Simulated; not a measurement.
# How long does CCSD(T) take for CH4BSi?

CH4BSi has 7 atoms, and is taken here as neutral and with spin multiplicity 2. A run at the CCSD(T)/def2-TZVPP level (160 basis functions) needed 53 s, on 2 threads of an Arm Neoverse V1.

Neighbour distances: Si–C 1.81 Å, B–C 1.36 Å, Si–H 1.49 Å, B–H 1.17 Å. Single points, computed with an electronic-structure code. Settings: def2-TZVPP (160 functions); unrestricted. Each one ran with 2 threads of an Arm Neoverse V1.

| Method | Energy (hartree) | Correlation energy (hartree) | Wall time | Notes |
| --- | --- | --- | --- | --- |
| PBE-D4 | −354.50668 | – | 11 s |  |
| r²SCAN-D4 | −354.68970 | – | 24 s |  |
| B3LYP-D4 | −354.79956 | – | 9.5 s |  |
| PBE0-D4 | −354.54771 | – | 11 s |  |
| ωB97M-V | −354.69773 | – | 36 s |  |
| CCSD(T) | −354.14811 | −0.40115 | 53 s | 7 frozen orbitals |

No ratio to PBE-D4 is drawn for the higher levels, because of different settings or searches for a lower state.

The CCSD(T) run was launched with `dft run in.yaml --threads 2 --pin off --events-out ev --progress --plain --max-ram 4352MiB`.

Each time is the wall time of a single run on a host shared with other jobs, which makes it rough. The times of the program are those of a development build of December 2026. Unless noted, its times include a search for a lower state from other starts. The results hold for the settings shown, and need not be converged.
